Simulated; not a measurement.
# Al32CO49 at 4 levels of theory: results, times and hardware

The system is a slab of composition Al32CO49. A run at the HSE06-D3(BJ) level (82 atoms, 1×1×1 k mesh) needed 6.5 s, on one NVIDIA H100 GPU and 4 threads of an AMD EPYC 7R13 (Zen 3).

Cell: 82 atoms, edges of 9.518, 9.518 and 23.672 Å, angles of 90°, 90° and 120°. Single points, computed with an electronic-structure code. Settings: a 1×1×1 k mesh; no spin polarisation. Hardware for each run: one NVIDIA H100 GPU and 4 threads of an AMD EPYC 7R13 (Zen 3).

| Method | Basis | Gap (eV) | Largest force (eV/Å) | Wall time | Notes |
| --- | --- | --- | --- | --- | --- |
| LDA | PAW, 420 eV | 0.51 | 7.012 | 1.5 s | also forces |
| PBE | PAW, 420 eV | 0.47 | 6.447 | 2.3 s | also forces |
| r²SCAN | PAW, 500 eV | 0.79 | 7.251 | 3.2 s | also forces |
| HSE06-D3(BJ) | PAW, 420 eV | 1.60 | – | 6.5 s |  |

No ratio to PBE is drawn for r²SCAN or HSE06-D3(BJ), since the runs differ in settings. From PBE to HSE06-D3(BJ) the gap goes from 0.47 to 1.60 eV. The forces show that the atoms are well away from equilibrium.

Each time is the wall time of a single run on a host shared with other jobs, which makes it rough. Other jobs may have used the GPU too. The times of the program are those of a development build of December 2026. Gaps lie between the cell's highest filled and lowest empty level on the k mesh. The 1×1×1 mesh is coarse, and a denser one would cost more. The results hold for the settings shown, and need not be converged.
